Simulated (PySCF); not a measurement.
# How long does PBE0 take for C5H8S?

C5H8S (SMILES C1=CSCCC1) has 14 atoms, and is taken here as neutral and with spin multiplicity 1. An NMR calculation at the PBE0/pcSseg-1 level (149 basis functions) took 14 s in PySCF, on 1 thread of an Arm Neoverse V1. Every run below took under a minute.

Neighbour distances: C–S 1.75 to 1.82 Å, C–C 1.33 to 1.53 Å, C–H 1.08 to 1.10 Å. NMR calculations with field gradients, run with PySCF 2.14.0 (with in-house routines). Settings: pcSseg-1 (149 functions); density fitting. Hardware for each run: 1 thread of an Arm Neoverse V1.

| Method | Mean C shielding (ppm) | Mean H shielding (ppm) | HOMO–LUMO gap (eV) | Wall time |
| --- | --- | --- | --- | --- |
| PBE0 | 118.7 | 28.48 | 6.31 | 14 s |
| X3LYP | 112.4 | 28.58 | 6.01 | 16 s |

Times are wall-clock times, each measured once on a shared host, where other jobs can slow it. Results belong to these settings; their convergence is not shown here.
